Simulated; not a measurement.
# How long does RPA@PBE take for Pt5In?

Pt5In has 6 atoms, and is taken here with a charge of +1 and with spin multiplicity 1. A run at the RPA@PBE/def2-TZVP level (250 basis functions) finished in 75 s, on 4 threads of an AMD EPYC 7B13 (Zen 3), building on an earlier run.

Neighbour distances: Pt–Pt 2.51 to 3.15 Å, Pt–In 2.85 to 3.20 Å. Single points, computed with an electronic-structure code. Settings: def2-TZVP (250 functions); no search from other starts; core potential; started from an earlier run. Hardware for each run: 4 threads of an AMD EPYC 7B13 (Zen 3).

| Method | Energy (hartree) | Correlation energy (hartree) | HOMO–LUMO gap (eV) | Wall time | Notes |
| --- | --- | --- | --- | --- | --- |
| BLYP-D4 | −786.72256 | – | 0.17 | 8.0 s |  |
| PBE-D4 | −787.04127 | – | 0.18 | 7.0 s | also forces |
| r²SCAN-D4 | −787.09759 | – | 0.29 | 15 s |  |
| B3LYP-D4 | −787.03221 | – | 1.38 | 16 s |  |
| PBE0-D4 | −786.69653 | – | 1.75 | 16 s |  |
| ωB97M-V | −786.17375 | – | 5.70 | 2.3 min |  |
| MP2 | −783.72649 | −2.65730 | – | 17 s | 4 frozen orbitals |
| RPA@PBE | −784.22765 | −3.38169 | – | 75 s | 4 frozen orbitals |

No ratio to PBE-D4 is drawn for the higher levels, since the runs differ in settings.

The RPA@PBE run was launched with `dft run in.yaml --threads 4 --pin off --events-out ev --progress --plain --max-ram 4787MiB`.

Each time is the wall time of a single run on a shared host, where other jobs can slow it. The times of the program are those of a development build of December 2026. Results belong to these settings; their convergence is not shown here.
